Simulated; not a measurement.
What LDA and CCSD(T) cost for CH6OSSi2

CH6OSSi2 (SMILES O=C[SiH]([SiH3])S) has 11 atoms, and is taken here as neutral and with spin multiplicity 1. A run at the CCSD(T)/def2-TZVPP level (272 basis functions) finished in 79 s, on 4 threads of an Intel Xeon Platinum 8488C (Sapphire Rapids). Every run below took under five minutes.

Neighbour distances include: Si–S 2.13 Å, Si–Si 2.34 Å, Si–C 1.93 Å, C–O 1.20 Å. Single points, computed with an electronic-structure code. Each run used 4 threads of an Intel Xeon Platinum 8488C (Sapphire Rapids).

Method      Basis                       Energy (hartree)  Correlation energy (hartree)  HOMO–LUMO gap (eV)  Dipole (D)  Wall time  Notes
LDA         def2-TZVPP (272 functions)  −1089.57711       –                             2.81                –           1.0 s
BLYP-D4     def2-TZVPP (272 functions)  −1094.18003       –                             2.97                –           1.4 s
B97M-V      def2-TZVPP (272 functions)  −1093.92693       –                             3.55                –           4.1 s
r²SCAN-D4   def2-TZVPP (272 functions)  −1094.05834       –                             3.36                2.14        2.7 s      also forces
HSE06-D4    def2-TZVPP (272 functions)  −1093.66586       –                             4.54                –           2.5 s
PBE0-D4     def2-TZVPP (272 functions)  −1093.69276       –                             5.33                –           2.3 s
r²SCAN0-D4  def2-TZVPP (272 functions)  −1094.02738       –                             5.59                –           3.2 s
PBE-QIDH    def2-TZVPP (272 functions)  −1093.40681       –                             –                   –           3.9 s      17 frozen orbitals
MP2         def2-QZVPP (504 functions)  −1092.61223       −0.87439                      –                   –           17 s       17 frozen orbitals
RPA@PBE     def2-TZVPP (272 functions)  −1093.02639       −1.39858                      –                   –           3.3 s      17 frozen orbitals
CCSD(T)     def2-TZVPP (272 functions)  −1092.61246       −0.90875                      –                   –           79 s       17 frozen orbitals

On like hardware and at like settings, PBE-QIDH/def2-TZVPP took about 3.9 times as long as LDA/def2-TZVPP, RPA@PBE/def2-TZVPP about 3.3 times and CCSD(T)/def2-TZVPP about 79 times. No ratio to LDA/def2-TZVPP is drawn for r²SCAN-D4/def2-TZVPP or MP2/def2-QZVPP, since the runs differ in settings.

The CCSD(T)/def2-TZVPP run was launched with:
    dft run in.yaml --threads 4 --pin off --events-out ev --progress --plain --max-ram 10444MiB

Times are wall-clock times, each measured once on a shared host, where other jobs can slow it. The times of the program are those of a development build of December 2026. Unless noted, its times include a search for a lower state from other starts. The results hold for the settings shown, and need not be converged.
